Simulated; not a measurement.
# The cost of calculations on C6H3N3

C6H3N3 (SMILES C#Cc1cc(C#N)n[nH]1) has 12 atoms, and is taken here as neutral and with spin multiplicity 1. A run at the CCSD(T)/def2-SVP level (141 basis functions) finished in 35 s, on 4 threads of an Arm Neoverse V1. Every run below took under a minute.

Neighbour distances include: N–N 1.32 Å, C–N 1.16 to 1.37 Å, C–C 1.21 to 1.43 Å, N–H 1.01 Å. Single points, computed with an electronic-structure code. Each run used 4 threads of an Arm Neoverse V1.
- MP2 (def2-TZVPP, 321 functions; 9 frozen orbitals): 13 s; energy −393.83919 hartree, correlation energy −1.50055 hartree
- CCSD(T) (def2-SVP, 141 functions; 9 frozen orbitals): 35 s; energy −393.21193 hartree, correlation energy −1.31775 hartree

No ratio is drawn from the two times, since the runs differ in settings.

Another geometry was used too. Neighbour distances include: N–N 1.32 Å, C–N 1.15 to 1.36 Å, C–C 1.20 to 1.41 Å, N–H 1.01 Å. Single point, run with an electronic-structure code. Settings: def2-SVP (141 functions); no search from other starts. r²SCAN-D4 took 2.2 s on 4 threads of an Arm Neoverse V1. Result: energy −394.07492 hartree.

The CCSD(T)/def2-SVP run was launched with `dft run input.yaml --threads 4 --pin off --max-ram 7830MiB --events-out events.jsonl --progress --plain --runs-dir runs`.

Each time is the wall time of a single run on a shared host, where other jobs can slow it. The program was a development build of December 2026, and later builds may differ in speed. Unless noted, its times include a search for a lower state from other starts. Results belong to these settings; their convergence is not shown here.
